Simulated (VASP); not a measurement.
# How long does r²SCAN take for Na4NbGaSi3O12?

The system is a periodic cell of composition Na4NbGaSi3O12. A run at the r²SCAN level (42 atoms, 3×3×3 k mesh) finished in 10 min in VASP, on one NVIDIA H100 GPU and 1 MPI rank on an Intel Xeon Platinum 8481C (Sapphire Rapids).

Cell: 42 atoms, space group R3c, edges of 9.063 Å, angles of 60°, 12.53 Å³ per atom. Single points with forces, stress and field gradients, computed with VASP 6.6.1. Settings: plane waves to 520 eV with PAW (Ga_d, Na_pv, Nb_sv, O, Si); a 3×3×3 k mesh; no spin polarisation.
- PBE: 35 min with 1 MPI rank on an Intel Xeon; gap 2.71 eV, pressure −1.2 GPa, largest force 0.509 eV/Å
- r²SCAN: 10 min on one NVIDIA H100 GPU and 1 MPI rank on an Intel Xeon Platinum 8481C (Sapphire Rapids); gap 3.05 eV, pressure −6.1 GPa, largest force 0.428 eV/Å

No cost ratio is given, since the runs differ in hardware. From PBE to r²SCAN the gap goes from 2.71 to 3.05 eV. The time of r²SCAN includes a first step with PBE, which took 3.7 min.

Each step of the r²SCAN run was launched with `mpirun -np 1 vasp_std > vasp.out`.

Times are wall-clock times, each measured once on a host shared with other jobs, which makes it rough. Other jobs may have used the GPU too. Gaps are read on the k mesh, which can miss the band edges. Results belong to these settings; their convergence is not shown here.
